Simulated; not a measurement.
# How long does CCSD(T) take for CH6BBrSi?

CH6BBrSi has 10 atoms, and is taken here as neutral and with spin multiplicity 1. A run at the CCSD(T)/def2-TZVPP level (236 basis functions) finished in 2.3 min, on 4 threads of an Arm Neoverse V1. Every run below took under five minutes.

Neighbour distances include: Si–Br 2.31 Å, B–Br 2.45 Å, Si–C 1.86 Å, B–Si 1.95 Å. Single points, computed with an electronic-structure code. Each run used 4 threads of an Arm Neoverse V1.

| Method | Basis | Energy (hartree) | Correlation energy (hartree) | HOMO–LUMO gap (eV) | Dipole (D) | Wall time | Notes |
| --- | --- | --- | --- | --- | --- | --- | --- |
| BLYP-D4 | def2-TZVPP (236 functions) | −2930.25796 | – | 4.59 | – | 2.1 s |  |
| revPBE-D4 | def2-TZVPP (236 functions) | −2929.98788 | – | 4.62 | – | 2.1 s |  |
| B97M-V | def2-TZVPP (236 functions) | −2929.74436 | – | 5.13 | – | 9.5 s |  |
| r²SCAN-D4 | def2-TZVPP (236 functions) | −2930.18368 | – | 5.12 | 2.34 | 5.5 s | also forces |
| HSE06-D4 | def2-TZVPP (236 functions) | −2929.75855 | – | 5.84 | – | 3.5 s |  |
| PBE0-D4 | def2-TZVPP (236 functions) | −2929.76597 | – | 6.60 | – | 3.3 s |  |
| r²SCANh-D4 | def2-TZVPP (236 functions) | −2930.18035 | – | 5.85 | – | 5.5 s |  |
| PBE-QIDH | def2-TZVPP (236 functions) | −2929.35519 | – | – | – | 6.0 s | 16 frozen orbitals |
| MP2 | def2-QZVPP (453 functions) | −2928.53996 | −1.03273 | – | – | 27 s | 16 frozen orbitals |
| RPA@PBE | def2-TZVPP (236 functions) | −2928.55455 | −1.16029 | – | – | 4.5 s | 16 frozen orbitals |
| CCSD(T) | def2-TZVPP (236 functions) | −2928.20662 | −0.76066 | – | – | 2.3 min | 16 frozen orbitals |

On like hardware and at like settings, PBE-QIDH/def2-TZVPP took about 2.9 times as long as BLYP-D4/def2-TZVPP, RPA@PBE/def2-TZVPP about 2.2 times and CCSD(T)/def2-TZVPP about 66 times. No ratio to BLYP-D4/def2-TZVPP is drawn for r²SCAN-D4/def2-TZVPP or MP2/def2-QZVPP, since the runs differ in settings.

The CCSD(T)/def2-TZVPP run was launched with `dft run in.yaml --threads 4 --pin off --events-out ev --progress --plain --max-ram 10444MiB`.

Each time is the wall time of a single run on a host shared with other jobs, which makes it rough. The times of the program are those of a development build of December 2026. Unless noted, its times include a search for a lower state from other starts. Results belong to these settings; their convergence is not shown here.
